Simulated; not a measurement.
The cost of calculations on PbS2

PbS2 has 3 atoms, and is taken here as neutral and with spin multiplicity 1. A run at the CCSD(T)/def2-TZVPP level (134 basis functions) took 7.0 s, on 4 threads of an AMD EPYC 7R43 (Zen 3), building on an earlier run. Every run below took under ten seconds.

Neighbour distances: Pb–S 2.51 Å, S–S 2.17 Å. Single points, computed with an electronic-structure code. Settings: no search from other starts; core potential; started from an earlier run. Each one ran with 4 threads of an AMD EPYC 7R43 (Zen 3).

Method     Basis                       Energy (hartree)  Correlation energy (hartree)  HOMO–LUMO gap (eV)  Dipole (D)  Wall time  Notes
LDA        def2-TZVP (124 functions)   −986.35817        –                             0.98                –           0.60 s
PBE-D4     def2-TZVP (124 functions)   −989.04445        –                             1.08                –           0.95 s
r²SCAN-D4  def2-TZVP (124 functions)   −989.37698        –                             1.40                4.80        2.4 s      also forces
HF         def2-TZVP (124 functions)   −986.96376        –                             7.86                –           1.0 s
B3LYP-D4   def2-TZVP (124 functions)   −989.44589        –                             2.34                –           1.5 s
BHLYP-D4   def2-TZVP (124 functions)   −989.21362        –                             4.41                –           1.2 s
LC-ωPBE    def2-TZVP (124 functions)   −989.11640        –                             7.26                –           1.5 s
MP2        def2-TZVP (124 functions)   −987.69530        −0.73153                      –                   –           1.7 s      14 frozen orbitals
RPA@PBE    def2-TZVP (124 functions)   −987.95830        −1.04309                      –                   –           2.6 s      14 frozen orbitals
CCSD(T)    def2-TZVPP (134 functions)  −987.72293        −0.75904                      –                   –           7.0 s      14 frozen orbitals

No ratio to PBE-D4/def2-TZVP is drawn for the higher levels, because of different settings or a start from an earlier run.

The CCSD(T)/def2-TZVPP run was launched with:
    dft run in.yaml --threads 4 --pin off --events-out ev --progress --plain --max-ram 3916MiB

Each time is the wall time of a single run on a shared host, where other jobs can slow it. The program was a development build of December 2026, and later builds may differ in speed. Results belong to these settings; their convergence is not shown here.
